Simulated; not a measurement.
# CCl3F: results and run times by method

CCl3F has 5 atoms, and is taken here as neutral and with spin multiplicity 1. A run at the r²SCAN-D4/def2-SVP level (82 basis functions) finished in 3.3 s, on 1 thread of an Arm Neoverse V1. Every run below took under ten seconds.

Neighbour distances: Cl–Cl 2.20 Å, Cl–F 1.97 Å, C–Cl 1.62 to 1.68 Å. Single points, computed with an electronic-structure code. Hardware for each run: 1 thread of an Arm Neoverse V1.
- r²SCAN-D4 (def2-SVP, 82 functions; no search from other starts): 3.3 s; energy −1517.59195 hartree
- HF (STO-3G, 37 functions): 0.30 s; energy −1498.67435 hartree

No ratio is drawn from the two times, since the runs differ in settings.

The r²SCAN-D4/def2-SVP run was launched with `dft run input.yaml --threads 1 --pin off --max-ram 2610MiB --events-out events.jsonl --progress --plain --runs-dir runs`.

Times are wall-clock times, each measured once on a shared host, where other jobs can slow it. The program was a development build of December 2026, and later builds may differ in speed. Unless noted, its times include a search for a lower state from other starts. Results belong to these settings; their convergence is not shown here.
